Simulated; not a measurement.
# How long does CCSD(T) take for CH7BO2?

CH7BO2 has 11 atoms, and is taken here as neutral and with spin multiplicity 1. A run at the CCSD(T)/def2-TZVPP level (222 basis functions) needed 70 s, on 4 threads of an Arm Neoverse V1. Every run below took under five minutes.

Neighbour distances: B–O 1.35 to 1.36 Å, O–H 0.96 Å, C–H 1.09 Å, B–H 1.20 Å. No bond of normal length joins BH3O2 and CH4, which come within 2.97 Å. The geometry need not be a minimum. Single points, run with an electronic-structure code. Each one ran with 4 threads of an Arm Neoverse V1.

| Method | Basis | Energy (hartree) | Correlation energy (hartree) | HOMO–LUMO gap (eV) | Wall time | Notes |
| --- | --- | --- | --- | --- | --- | --- |
| LDA | def2-TZVPP (222 functions) | −216.02861 | – | – | 0.80 s |  |
| PBE-D4 | def2-TZVPP (222 functions) | −217.54802 | – | – | 1.4 s |  |
| B97M-V | def2-TZVPP (222 functions) | −217.77884 | – | – | 5.5 s |  |
| r²SCAN-D4 | def2-TZVPP (222 functions) | −217.69494 | – | – | 2.5 s |  |
| HF | STO-3G (27 functions) | −213.61621 | – | – | 0.10 s |  |
| B3LYP-D4 | def2-TZVPP (222 functions) | −217.83871 | – | – | 1.6 s |  |
| PBE0-D4 | def2-TZVPP (222 functions) | −217.56505 | – | 10.24 | 1.6 s |  |
| ωB97M-V | def2-TZVPP (222 functions) | −217.71953 | – | – | 5.5 s |  |
| PBE-QIDH | def2-TZVPP (222 functions) | −217.53603 | – | – | 2.9 s | 4 frozen orbitals |
| MP2 | def2-QZVPP (438 functions) | −217.41128 | −0.84123 | – | 13 s | 4 frozen orbitals |
| RPA@PBE | def2-TZVPP (222 functions) | −217.78907 | −1.27167 | – | 3.2 s | 4 frozen orbitals |
| CCSD(T) | def2-TZVPP (222 functions) | −217.40196 | −0.84286 | – | 70 s | 4 frozen orbitals |

At the same numerical settings on the same kind of machine, PBE-QIDH/def2-TZVPP took about 2.2 times as long as PBE-D4/def2-TZVPP, RPA@PBE/def2-TZVPP about 2.3 times and CCSD(T)/def2-TZVPP about 52 times. No ratio to PBE-D4/def2-TZVPP is drawn for MP2/def2-QZVPP, since the runs differ in settings.

The CCSD(T)/def2-TZVPP run was launched with `dft run in.yaml --threads 4 --pin off --events-out ev --progress --plain --max-ram 9574MiB`.

Times are wall-clock times, each measured once on a host shared with other jobs, which makes it rough. The times of the program are those of a development build of December 2026. Unless noted, its times include a search for a lower state from other starts. Results belong to these settings; their convergence is not shown here.
